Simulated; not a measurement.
The cost of calculations on Si2AsH9

Si2AsH9 has 12 atoms, and is taken here as neutral and with spin multiplicity 1. A run at the CCSD(T)/def2-TZVPP level (258 basis functions) finished in 96 s, on 8 threads of an Arm Neoverse V1. Every run below took under five minutes.

Neighbour distances include: Si–As 2.37 Å, Si–Si 2.34 Å, As–H 1.52 Å, Si–H 1.49 Å. No bond of normal length joins Si2AsH7 and H2, which come within 3.16 Å. The geometry need not be a minimum. Single points, run with an electronic-structure code. Hardware for each run: 8 threads of an Arm Neoverse V1.

Method     Basis                       Energy (hartree)  Correlation energy (hartree)  HOMO–LUMO gap (eV)  Wall time  Notes
LDA        def2-TZVPP (258 functions)  −2814.54368       –                             –                   0.85 s
PBE-D4     def2-TZVPP (258 functions)  −2819.60643       –                             –                   1.4 s
B97M-V     def2-TZVPP (258 functions)  −2819.69631       –                             –                   6.5 s
r²SCAN-D4  def2-TZVPP (258 functions)  −2820.18996       –                             –                   2.6 s
HF         STO-3G (45 functions)       −2785.70253       –                             –                   0.15 s
B3LYP-D4   def2-TZVPP (258 functions)  −2820.37000       –                             –                   1.9 s
PBE0-D4    def2-TZVPP (258 functions)  −2819.73764       –                             7.21                2.2 s
ωB97M-V    def2-TZVPP (258 functions)  −2820.04807       –                             –                   6.0 s
B2PLYP     def2-TZVPP (258 functions)  −2819.62582       –                             –                   3.5 s      19 frozen orbitals
MP2        def2-QZVPP (499 functions)  −2818.22352       −0.87010                      –                   14 s       19 frozen orbitals
RPA@PBE    def2-TZVPP (258 functions)  −2818.27623       −1.04517                      –                   3.1 s      19 frozen orbitals
CCSD(T)    def2-TZVPP (258 functions)  −2817.94029       −0.65050                      –                   96 s       19 frozen orbitals

With matching settings and hardware, B2PLYP/def2-TZVPP took about 2.6 times as long as PBE-D4/def2-TZVPP, RPA@PBE/def2-TZVPP about 2.3 times and CCSD(T)/def2-TZVPP about 71 times. No ratio to PBE-D4/def2-TZVPP is drawn for MP2/def2-QZVPP, since the runs differ in settings.

The CCSD(T)/def2-TZVPP run was launched with:
    dft run in.yaml --threads 8 --pin off --events-out ev --progress --plain --max-ram 19148MiB

Times are wall-clock times, each measured once on a shared host, where other jobs can slow it. The times of the program are those of a development build of December 2026. Unless noted, its times include a search for a lower state from other starts. Results belong to these settings; their convergence is not shown here.
